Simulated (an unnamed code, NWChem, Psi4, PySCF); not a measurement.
How long does CCSD take for C3H3?

C3H3 (SMILES c1c[cH+]1) has 6 atoms, and is taken here with a charge of +1 and with spin multiplicity 1. A run at the CCSD/def2-SVP level (57 basis functions) finished in 3.6 s in Psi4, on 1 thread of an Intel Xeon Platinum 8581C (Emerald Rapids).

Neighbour distances at the start: C–C 1.36 Å, C–H 1.08 Å. Geometry optimisations, computed with the unnamed code.

Method     Basis                       Energy (hartree)  Correlation energy (hartree)  Hardware                                              Notes
PBE-D4     def2-TZVPP (135 functions)  −115.61770        –                             2 threads, Arm Neoverse V1
r²SCAN-D4  def2-TZVPP (135 functions)  −115.70024        –                             2 threads, Arm Neoverse V1
B3LYP-D4   def2-TZVPP (135 functions)  −115.78017        –                             2 threads, Arm Neoverse V1
B2PLYP     def2-TZVPP (135 functions)  −115.66913        –                             2 threads, Arm Neoverse V1                            3 frozen orbitals
MP2        def2-TZVPP (135 functions)  −115.46953        −0.42002                      2 threads, Arm Neoverse V2                            3 frozen orbitals
CCSD(T)    cc-pV(T+d)Z                 −115.50949        −0.46389                      4 threads, Intel Xeon Platinum 8259CL (Cascade Lake)  3 frozen orbitals

No ratio to PBE-D4/def2-TZVPP is drawn for the higher levels, because of different hardware or settings or possibly different numbers of steps.

Another geometry was used too. Neighbour distances: C–C 1.36 Å, C–H 1.09 Å. Single points, run with PySCF 2.14.0 (with in-house routines). Settings: ma-def2-TZVP (123 functions); density fitting. Hardware for each run: 1 thread of an Arm Neoverse N1.

Method       Energy (hartree)  HOMO–LUMO gap (eV)
PBE-D3(BJ)   −115.61767        7.05
TPSS-D3(BJ)  −115.80287        7.44
HF           −115.04770        17.36
HSE06        −115.63928        9.05

Another geometry was used too. Neighbour distances: C–C 1.38 Å, C–H 1.07 Å. Single points, computed with Psi4 1.11.

Method  Basis                     Energy (hartree)  Correlation energy (hartree)  HOMO–LUMO gap (eV)  Wall time  Hardware                                              Notes
PBE0    def2-SVP (57 functions)   −115.50189        –                             9.82                10 s       1 thread, AMD EPYC 7B13 (Zen 3)                       also forces
B2PLYP  def2-SVPD (84 functions)  −115.52324        –                             –                   11 s       1 thread, AMD EPYC 7B13 (Zen 3)                       3 frozen orbitals; density fitting for correlation
MP2     6-311+G* (75 functions)   −115.42282        −0.35762                      –                   2.8 s      1 thread, Intel Xeon Platinum 8581C (Emerald Rapids)  3 frozen orbitals; DKH3; density fitting for correlation
MP3     6-311+G** (84 functions)  −115.46381        −0.39119                      –                   4.5 s      1 thread, Intel Xeon Platinum 8581C (Emerald Rapids)  3 frozen orbitals; sfX2C; fitted SCF
CCSD    def2-SVP (57 functions)   −115.29256        −0.37700                      –                   3.6 s      1 thread, Intel Xeon Platinum 8581C (Emerald Rapids)  3 frozen orbitals

No ratio to PBE0/def2-SVP is drawn for the higher levels, since the runs differ in hardware or settings.

The geometry is the same as just above. Single points, run with NWChem 7.3.0.

Method     Basis                       Energy (hartree)  Correlation energy (hartree)  HOMO–LUMO gap (eV)  Hardware                                              Notes
BOP-D3(0)  DGauss-TZVP (72 functions)  −115.72086        –                             7.10                1 thread, Intel Xeon Platinum 8581C (Emerald Rapids)  density fitting with weigend coulomb fitting
PBE0       def2-SVP (57 functions)     −115.50189        –                             9.82                1 thread, Intel Xeon 6975P-C (Granite Rapids)         also forces
B2PLYP     def2-SVPD (84 functions)    −115.52326        –                             –                   1 thread, Intel Xeon 6975P-C (Granite Rapids)         3 frozen orbitals
MP2        6-31+G* (60 functions)      −115.34614        −0.34125                      –                   1 thread, Intel Xeon 6975P-C (Granite Rapids)         3 frozen orbitals; also forces
CCSD       def2-SVP (57 functions)     −115.29256        −0.37700                      –                   1 thread, Intel Xeon 6975P-C (Granite Rapids)         3 frozen orbitals

No ratio to BOP-D3(0)/DGauss-TZVP is drawn for the higher levels, since the runs differ in hardware and settings.

The CCSD/def2-SVP (Psi4) run was launched with:
    psi4 --qcschema c3h3.json -n 1 --memory 1600MB

Each time is the wall time of a single run on a shared host, where other jobs can slow it. The results hold for the settings shown, and need not be converged.
